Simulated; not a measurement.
# CH6AlMgSi at 2 levels of theory: results, times and hardware

CH6AlMgSi has 10 atoms, and is taken here as neutral and with spin multiplicity 2. A run at the r²SCAN-D4/def2-SVP level (98 basis functions) finished in 9.0 s, on 2 threads of an Intel Xeon at 2.5 GHz (Skylake/Cascade Lake). Every run below took under ten seconds.

Neighbour distances include: Al–Si 2.73 Å, Mg–Si 2.54 Å, Mg–Al 2.67 Å, Si–C 1.93 Å. Single points, run with an electronic-structure code. Settings: unrestricted. Hardware for each run: 2 threads of an Intel Xeon at 2.5 GHz (Skylake/Cascade Lake).

| Method | Basis | Energy (hartree) | Wall time | Notes |
| --- | --- | --- | --- | --- |
| r²SCAN-D4 | def2-SVP (98 functions) | −773.24707 | 9.0 s | no search from other starts |
| HF | STO-3G (38 functions) | −762.50235 | 1.5 s |  |

No ratio is drawn from the two times, since the runs differ in settings.

The r²SCAN-D4/def2-SVP run was launched with `dft run input.yaml --threads 2 --pin off --max-ram 4350MiB --events-out events.jsonl --progress --plain --runs-dir runs`.

Each time is the wall time of a single run on a host shared with other jobs, which makes it rough. The program was a development build of December 2026, and later builds may differ in speed. Unless noted, its times include a search for a lower state from other starts. Results belong to these settings; their convergence is not shown here.
